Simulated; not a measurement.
# CH6BKSi: results and run times by method

CH6BKSi has 10 atoms, and is taken here as neutral and with spin multiplicity 1. A run at the r²SCAN-D4/def2-SVP level (100 basis functions) needed 3.6 s, on 2 threads of an Arm Neoverse V2.

Neighbour distances include: K–Si 3.60 Å, K–C 3.05 Å, K–B 3.29 Å, Si–C 1.88 Å. Single points, run with an electronic-structure code. Hardware for each run: 2 threads of an Arm Neoverse V2.

| Method | Basis | Energy (hartree) | Wall time | Notes |
| --- | --- | --- | --- | --- |
| r²SCAN-D4 | def2-SVP (100 functions) | −955.50911 | 3.6 s | no search from other starts |
| HF | STO-3G (38 functions) | −943.77860 | 0.14 s |  |

No ratio is drawn from the two times, since the runs differ in settings.

The r²SCAN-D4/def2-SVP run was launched with `dft run input.yaml --threads 2 --pin off --max-ram 4350MiB --events-out events.jsonl --progress --plain --runs-dir runs`.

Times are wall-clock times, each measured once on a host shared with other jobs, which makes it rough. The times of the program are those of a development build of December 2026. Unless noted, its times include a search for a lower state from other starts. The results hold for the settings shown, and need not be converged.
